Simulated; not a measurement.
# The cost of calculations on C4H11AlO

C4H11AlO (SMILES C[CH2][Al]([OH])[CH2]C) has 17 atoms, and is taken here as neutral and with spin multiplicity 1. A run at the CCSD(T)/def2-SVP level (143 basis functions) needed 35 s, on 4 threads of an Intel Xeon at 2.5 GHz. Every run below took under a minute.

Neighbour distances include: Al–O 1.71 Å, Al–C 1.96 Å, C–C 1.53 Å, O–H 0.96 Å. Single points, run with an electronic-structure code. Each run used 4 threads of an Intel Xeon at 2.5 GHz.

| Method | Basis | Energy (hartree) | Correlation energy (hartree) | HOMO–LUMO gap (eV) | Dipole (D) | Wall time | Notes |
| --- | --- | --- | --- | --- | --- | --- | --- |
| LDA | def2-TZVPP | −473.74934 | – | 4.76 | – | 5.5 s |  |
| BLYP-D4 | def2-TZVPP | −476.78402 | – | 4.89 | – | 8.0 s |  |
| B97M-V | def2-TZVPP | −476.79115 | – | 5.37 | – | 23 s |  |
| r²SCAN-D4 | def2-TZVPP | −476.70527 | – | 5.51 | 1.21 | 16 s | also forces |
| BHLYP-D4 | def2-TZVPP | −476.74362 | – | 8.83 | – | 13 s |  |
| HSE06-D4 | def2-TZVPP | −476.46212 | – | 6.16 | – | 14 s |  |
| PBE0-D4 | def2-TZVPP | −476.48266 | – | 6.93 | – | 11 s |  |
| B2PLYP | def2-TZVPP | −476.54831 | – | – | – | 23 s | 10 frozen orbitals |
| MP2 | def2-TZVPP | −475.85385 | −1.03169 | – | – | 18 s | 10 frozen orbitals |
| RPA@PBE | def2-TZVPP | −476.48127 | −1.71947 | – | – | 33 s | 10 frozen orbitals |
| CCSD(T) | def2-SVP (143 functions) | −475.39418 | −0.92618 | – | – | 35 s | 10 frozen orbitals |

At the same numerical settings on the same kind of machine, B2PLYP/def2-TZVPP took about 4.2 times as long as LDA/def2-TZVPP, MP2/def2-TZVPP about 3.2 times and RPA@PBE/def2-TZVPP about 5.9 times. No ratio to LDA/def2-TZVPP is drawn for r²SCAN-D4/def2-TZVPP or CCSD(T)/def2-SVP, since the runs differ in settings.

Another geometry was used too. Neighbour distances include: Al–O 1.71 Å, Al–C 1.96 to 1.97 Å, C–C 1.53 Å, O–H 0.96 Å. Single points, computed with an electronic-structure code. Settings: def2-TZVPP.

| Method | Energy (hartree) | Dipole (D) | Wall time | Hardware | Notes |
| --- | --- | --- | --- | --- | --- |
| PBE-D4 | −476.42970 | 1.24 | 9.5 s | 8 threads, Intel Xeon at 2.5 GHz (Skylake/Cascade Lake) | also forces |
| CCSD(T) | −475.95193 | – | 5.8 s | 1 × NVIDIA H100 + 2 threads, AMD EPYC 7R13 (Zen 3) |  |

No ratio is drawn from the two times, since the runs differ in hardware and settings.

The CCSD(T)/def2-SVP run was launched with `dft run in.yaml --threads 4 --pin off --events-out ev --progress --plain --max-ram 11315MiB`.

Times are wall-clock times, each measured once on a shared host, where other jobs can slow it. Other jobs may have used the GPU too. The times of the program are those of a development build of December 2026. Unless noted, its times include a search for a lower state from other starts. Results belong to these settings; their convergence is not shown here.
